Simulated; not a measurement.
# C6H5ClSi: results and run times by method

C6H5ClSi (SMILES C#C[Si]1(Cl)C=CC=C1) has 13 atoms, and is taken here as neutral and with spin multiplicity 1. A run at the CCSD(T)/def2-SVP level (145 basis functions) took 53 s, on 2 threads of an Arm Neoverse V2.

Neighbour distances: Si–Cl 2.08 Å, Si–C 1.82 to 1.87 Å, C–C 1.22 to 1.49 Å, C–H 1.08 to 1.10 Å. Single points, run with an electronic-structure code. Each run used 2 threads of an Arm Neoverse V2.
- MP2 (def2-TZVPP, 340 functions; 16 frozen orbitals): 23 s; energy −979.85530 hartree, correlation energy −1.22142 hartree
- CCSD(T) (def2-SVP, 145 functions; 16 frozen orbitals): 53 s; energy −979.19767 hartree, correlation energy −1.08329 hartree

No cost ratio is given, since the runs differ in settings.

Another geometry was used too. Neighbour distances: Si–Cl 2.03 Å, Si–C 1.85 to 1.89 Å, C–C 1.20 to 1.46 Å, C–H 1.05 to 1.08 Å. Single point, run with an electronic-structure code. Settings: def2-SVP (145 functions); no search from other starts. r²SCAN-D4 took 3.9 s on 2 threads of an Arm Neoverse V2. Result: energy −980.69561 hartree, HOMO–LUMO gap 3.32 eV.

The CCSD(T)/def2-SVP run was launched with `dft run input.yaml --threads 2 --pin off --max-ram 5220MiB --events-out events.jsonl --progress --plain --runs-dir runs`.

Each time is the wall time of a single run on a host shared with other jobs, which makes it rough. The times of the program are those of a development build of December 2026. Unless noted, its times include a search for a lower state from other starts. Results belong to these settings; their convergence is not shown here.
